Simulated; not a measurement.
# How long does CCSD(T) take for C4H9Ag?

C4H9Ag (SMILES CCC[CH2][Ag]) has 14 atoms, and is taken here as neutral and with spin multiplicity 1. A run at the CCSD(T)/def2-SVP level (132 basis functions) needed 74 s, on 2 threads of an Intel Xeon at 2.5 GHz (Skylake/Cascade Lake). Every run below took under five minutes.

Neighbour distances: Ag–C 2.11 Å, C–C 1.52 to 1.53 Å, C–H 1.10 to 1.11 Å. Single points, run with an electronic-structure code. Settings: core potential. Hardware for each run: 2 threads of an Intel Xeon at 2.5 GHz (Skylake/Cascade Lake).

| Method | Basis | Energy (hartree) | Correlation energy (hartree) | Wall time | Notes |
| --- | --- | --- | --- | --- | --- |
| MP2 | def2-TZVPP (306 functions) | −304.25104 | −1.40927 | 26 s | 4 frozen orbitals |
| CCSD(T) | def2-SVP (132 functions) | −303.64978 | −1.01040 | 74 s | 4 frozen orbitals |

No ratio is drawn from the two times, since the runs differ in settings.

Another geometry was used too. Neighbour distances: Ag–C 2.17 Å, C–C 1.52 to 1.54 Å, C–H 1.09 to 1.10 Å. Single point, computed with an electronic-structure code. Settings: def2-SVP (132 functions); no search from other starts; core potential. r²SCAN-D4 took 4.5 s on 2 threads of an Intel Xeon at 2.5 GHz (Skylake/Cascade Lake). Result: energy −304.60574 hartree.

The CCSD(T)/def2-SVP run was launched with `dft run input.yaml --threads 2 --pin off --max-ram 4350MiB --events-out events.jsonl --progress --plain --runs-dir runs`.

Times are wall-clock times, each measured once on a host shared with other jobs, which makes it rough. The times of the program are those of a development build of December 2026. Unless noted, its times include a search for a lower state from other starts. The results hold for the settings shown, and need not be converged.
